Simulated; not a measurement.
# What PBE and CCSD(T) cost for C2H6BFN

C2H6BFN has 11 atoms, and is taken here with a charge of −1 and with spin multiplicity 1. A run at the CCSD(T)/def2-SVP level (100 basis functions) needed 18 s, on 1 thread of an Arm Neoverse V1. Every run below took under a minute.

Neighbour distances include: B–F 1.38 Å, C–N 1.44 to 1.47 Å, B–N 1.38 Å, C–H 1.10 to 1.12 Å. Single points, computed with an electronic-structure code. Settings: def2-SVP (100 functions). Each one ran with 1 thread of an Arm Neoverse V1.

| Method | Energy (hartree) | Correlation energy (hartree) | Wall time | Notes |
| --- | --- | --- | --- | --- |
| PBE | −258.77884 | – | 2.6 s |  |
| SVWN5 | −256.99065 | – | 1.5 s |  |
| r²SCAN | −258.94890 | – | 5.1 s |  |
| HF | −257.59148 | – | 0.72 s |  |
| B3LYP | −259.10097 | – | 2.9 s |  |
| PBE0-D4 | −258.80711 | – | 2.6 s |  |
| ωB97M-V | −258.98008 | – | 13 s |  |
| MP2 | −258.32700 | −0.73551 | 1.5 s | 5 frozen orbitals |
| CCSD(T) | −258.39421 | −0.80272 | 18 s | 5 frozen orbitals |

With matching settings and hardware, r²SCAN took about 2.0 times as long as PBE, ωB97M-V about 5.1 times and MP2 about 0.57 times. A ratio under one can come from fewer iterations or a quieter host. No ratio to PBE is drawn for CCSD(T), since the runs differ in settings. MP2 gives 92 % of the correlation energy of CCSD(T).

The CCSD(T) run was launched with `dft run run.yaml --threads 1 --pin off --max-ram 3480MiB --events-out events.jsonl --progress --plain --runs-dir runs`.

Times are wall-clock times, each measured once on a host shared with other jobs, which makes it rough. The program was a development build of December 2026, and later builds may differ in speed. Unless noted, its times include a search for a lower state from other starts. Results belong to these settings; their convergence is not shown here.
